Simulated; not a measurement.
# How long does CCSD(T) take for CH6AlNOS?

CH6AlNOS (SMILES N[CH2][Al]([OH])[SH]) has 11 atoms, and is taken here as neutral and with spin multiplicity 1. A run at the CCSD(T)/def2-TZVPP level (261 basis functions) took 2.9 min, on 4 threads of an Arm Neoverse V1.

Neighbour distances include: Al–S 2.19 Å, Al–O 1.69 Å, Al–C 1.97 Å, C–N 1.47 Å. Single points, computed with an electronic-structure code. Each run used 4 threads of an Arm Neoverse V1.

| Method | Basis | Energy (hartree) | Correlation energy (hartree) | HOMO–LUMO gap (eV) | Dipole (D) | Wall time | Notes |
| --- | --- | --- | --- | --- | --- | --- | --- |
| BLYP-D4 | def2-TZVPP (261 functions) | −812.47252 | – | 3.91 | – | 2.2 s |  |
| revPBE-D4 | def2-TZVPP (261 functions) | −812.34862 | – | 4.05 | – | 2.2 s |  |
| B97M-V | def2-TZVPP (261 functions) | −812.31505 | – | 4.50 | – | 10 s |  |
| r²SCAN-D4 | def2-TZVPP (261 functions) | −812.36471 | – | 4.65 | 0.45 | 5.5 s | also forces |
| HSE06-D4 | def2-TZVPP (261 functions) | −812.04541 | – | 5.34 | – | 3.7 s |  |
| PBE0-D4 | def2-TZVPP (261 functions) | −812.06792 | – | 6.11 | – | 3.4 s |  |
| ωB97X-V | def2-TZVPP (261 functions) | −812.35145 | – | 10.35 | – | 8.5 s |  |
| B2PLYP | def2-TZVPP (261 functions) | −812.13612 | – | – | – | 6.0 s | 13 frozen orbitals |
| MP2 | def2-QZVPP (491 functions) | −811.29548 | −0.95416 | – | – | 30 s | 13 frozen orbitals |
| RPA@PBE | def2-TZVPP (261 functions) | −811.69668 | −1.44052 | – | – | 7.5 s | 13 frozen orbitals |
| CCSD(T) | def2-TZVPP (261 functions) | −811.27893 | −0.96433 | – | – | 2.9 min | 13 frozen orbitals |

At the same numerical settings on the same kind of machine, B2PLYP/def2-TZVPP took about 2.7 times as long as BLYP-D4/def2-TZVPP, RPA@PBE/def2-TZVPP about 3.3 times and CCSD(T)/def2-TZVPP about 77 times. No ratio to BLYP-D4/def2-TZVPP is drawn for r²SCAN-D4/def2-TZVPP or MP2/def2-QZVPP, since the runs differ in settings.

The CCSD(T)/def2-TZVPP run was launched with `dft run in.yaml --threads 4 --pin off --events-out ev --progress --plain --max-ram 10444MiB`.

Times are wall-clock times, each measured once on a shared host, where other jobs can slow it. The program was a development build of December 2026, and later builds may differ in speed. Unless noted, its times include a search for a lower state from other starts. The results hold for the settings shown, and need not be converged.
